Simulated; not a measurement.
# What PBEsol and HSE06 cost for Ge63Si

The system is a supercell of composition Ge63Si with a charge of −1 per cell. A run at the HSE06 level (64 atoms, 1×1×1 shifted k mesh) finished in 2.5 min, on one NVIDIA GB300 GPU and 8 threads of an Arm Neoverse V2. Every run below took under five minutes.

Cell: 64 atoms, edges of 11.351 Å, angles of 90°, 22.85 Å³ per atom. Single point with forces, populations and analysis of states, run with an electronic-structure code. Settings: plane waves to 420 eV with PAW; a 1×1×1 shifted k mesh; spin-polarised; symmetry off. HSE06 took 2.5 min on one NVIDIA GB300 GPU and 8 threads of an Arm Neoverse V2. Result: largest force 0.035 eV/Å.

At one k point in this cell, the results of HSE06 may be off.

Starting cell: 64 atoms, edges of 11.351 Å, angles of 90°, 22.85 Å³ per atom. Its atoms' positions may differ from those above. Relaxation of the atoms, computed with an electronic-structure code. Further output: populations. Settings: plane waves to 420 eV with PAW; a 1×1×1 shifted k mesh; spin-polarised; symmetry off. PBEsol took 9.5 s on one NVIDIA GB300 GPU and 8 threads of an Arm Neoverse V2. Result: gap 0.04 eV, net moment 0.73 μB.

The HSE06 run was launched with `dft run in.yaml --threads 8 --pin off --max-ram 118750MiB --runs-dir r --events-out ev --progress --plain --backend cuda --devices 0,`.

Times are wall-clock times, each measured once on a host shared with other jobs, which makes it rough. Other jobs may have used the GPU too. The program was a development build of December 2026, and later builds may differ in speed. With spin, its times can include a search for a lower state. Gaps lie between the cell's highest filled and lowest empty level on the k mesh. Results belong to these settings; their convergence is not shown here.
